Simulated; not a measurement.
# BaP2: results and run times by method

The system is a crystal of composition BaP2. A relaxation of cell and atoms at the r²SCAN level (6 atoms, 4×4×4 k mesh) needed 97 s, on 1 thread of an Intel Xeon 6975P-C (Granite Rapids). Every run below took under five minutes.

Starting cell: 6 atoms, space group P4/nmm, edges of 4.701, 4.701 and 7.173 Å, angles of 90°, 26.42 Å³ per atom. Relaxations of cell and atoms, run with an electronic-structure code. Settings: a 4×4×4 k mesh; no spin polarisation.

| Method | Basis | Relaxed volume (Å³/atom) | Gap (eV) | Wall time | Hardware |
| --- | --- | --- | --- | --- | --- |
| PBE | PAW, 420 eV | 26.74 | none | 1.9 min | 1 thread, Intel Xeon Platinum 8259CL (Cascade Lake) |
| r²SCAN | PAW, 500 eV | 26.50 | none | 97 s | 1 thread, Intel Xeon 6975P-C (Granite Rapids) |

No cost ratio is given, since the runs differ in hardware and settings.

The r²SCAN run was launched with `dft run input.yaml --threads 1 --pin off --max-ram 3072MiB --backend cpu --events-out ev --progress --plain --runs-dir out`.

Times are wall-clock times, each measured once on a shared host, where other jobs can slow it. The times of the program are those of a development build of December 2026. The results hold for the settings shown, and need not be converged.
